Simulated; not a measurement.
# What PBE and CCSD(T) cost for C2H9AlO

C2H9AlO has 13 atoms, and is taken here with a charge of +1 and with spin multiplicity 2. A run at the CCSD(T)/def2-TZVPP level (261 basis functions) finished in 24 s, on one NVIDIA H100 GPU and 2 threads of an AMD EPYC 7R13 (Zen 3). Every run below took under five minutes.

Neighbour distances include: Al–O 2.05 Å, Al–C 1.96 to 1.97 Å, Al–H 1.61 Å, O–H 0.96 Å. Single points, computed with an electronic-structure code. Settings: unrestricted.

| Method | Basis | Energy (hartree) | Correlation energy (hartree) | Wall time | Hardware | Notes |
| --- | --- | --- | --- | --- | --- | --- |
| PBE-D4 | def2-TZVPP (261 functions) | −398.71933 | – | 18 s | 2 threads, AMD EPYC 7R13 (Zen 3) |  |
| r²SCAN-D4 | def2-TZVPP (261 functions) | −398.93925 | – | 29 s | 2 threads, AMD EPYC 7R13 (Zen 3) |  |
| B3LYP-D4 | def2-TZVPP (261 functions) | −399.09523 | – | 18 s | 2 threads, AMD EPYC 7R13 (Zen 3) |  |
| PBE0-D4 | def2-TZVPP (261 functions) | −398.75352 | – | 20 s | 2 threads, AMD EPYC 7R13 (Zen 3) |  |
| ωB97M-V | def2-TZVPP (261 functions) | −398.93685 | – | 59 s | 2 threads, AMD EPYC 7R13 (Zen 3) |  |
| B2PLYP | def2-TZVPP (261 functions) | −398.79544 | – | 40 s | 2 threads, AMD EPYC 7R13 (Zen 3) | 8 frozen orbitals |
| MP2 | def2-QZVPP (511 functions) | −398.27858 | −0.72091 | 25 s | 1 × NVIDIA H100 + 2 threads, AMD EPYC 7R13 (Zen 3) | 8 frozen orbitals |
| CCSD(T) | def2-TZVPP (261 functions) | −398.29434 | −0.75205 | 24 s | 1 × NVIDIA H100 + 2 threads, AMD EPYC 7R13 (Zen 3) | 8 frozen orbitals |

No ratio to PBE-D4/def2-TZVPP is drawn for the higher levels, because of different hardware or settings or searches for a lower state. A busy host probably lengthened the runs of MP2/def2-QZVPP and CCSD(T)/def2-TZVPP.

The CCSD(T)/def2-TZVPP run was launched with `dft run in.yaml --threads 2 --pin off --events-out ev --progress --plain --max-ram 32768MiB --backend cuda --devices 0, --max-vram 18GiB`.

Each time is the wall time of a single run on a host shared with other jobs, which makes it rough. Other jobs may have used the GPU too. The times of the program are those of a development build of December 2026. Unless noted, its times include a search for a lower state from other starts. The results hold for the settings shown, and need not be converged.
